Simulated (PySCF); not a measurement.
The cost of calculations on CH4Cl

CH4Cl (SMILES C[ClH+]) has 6 atoms, and is taken here with a charge of +1 and with spin multiplicity 1. A run at the CCSD(T)/ma-def2-TZVP level (100 basis functions) finished in 19 s in PySCF, on 1 thread of an Arm Neoverse V1. Every run below took under a minute.

Neighbour distances: C–Cl 1.85 Å, Cl–H 1.31 Å, C–H 1.10 Å. Single points, computed with PySCF 2.14.0 (with in-house routines).

Method            Basis                         Energy (hartree)  Correlation energy (hartree)  HOMO–LUMO gap (eV)  Wall time  Hardware                   Notes
BLYP-D3(BJ)       def2-TZVP (92 functions)      −500.37120        –                             6.90                3.0 s      1 thread, Arm Neoverse N1  density fitting
PBE-D3(BJ)        def2-TZVP (92 functions)      −500.14806        –                             6.90                2.8 s      1 thread, Arm Neoverse N1  density fitting
r²SCAN-D3(BJ)     def2-TZVP (92 functions)      −500.33438        –                             7.57                5.7 s      1 thread, Arm Neoverse N1  density fitting
HF                def2-TZVP (92 functions)      −499.39451        –                             17.22               0.46 s     1 thread, Arm Neoverse N1  density fitting
B3LYP-D3(BJ)      def2-TZVP (92 functions)      −500.41679        –                             9.08                1.5 s      1 thread, Arm Neoverse N1  density fitting
CAM-B3LYP-D3(BJ)  def2-TZVP (92 functions)      −500.37955        –                             12.30               1.8 s      1 thread, Arm Neoverse N1  density fitting
HSE06             def2-TZVP (92 functions)      −500.21094        –                             8.83                3.5 s      1 thread, Arm Neoverse N1  density fitting
MP2               ma-def2-TZVP (100 functions)  −499.75081        −0.35606                      –                   1.6 s      1 thread, Arm Neoverse V1  6 frozen orbitals
CCSD(T)           ma-def2-TZVP (100 functions)  −499.80272        −0.40797                      –                   19 s       1 thread, Arm Neoverse V1  6 frozen orbitals

On like hardware and at like settings, HSE06/def2-TZVP took about 1.2 times as long as BLYP-D3(BJ)/def2-TZVP. No ratio to BLYP-D3(BJ)/def2-TZVP is drawn for the other higher levels, because of different hardware or settings or a very short run. MP2/ma-def2-TZVP gives 87 % of the correlation energy of CCSD(T)/ma-def2-TZVP.

Each time is the wall time of a single run on a shared host, where other jobs can slow it. The results hold for the settings shown, and need not be converged.
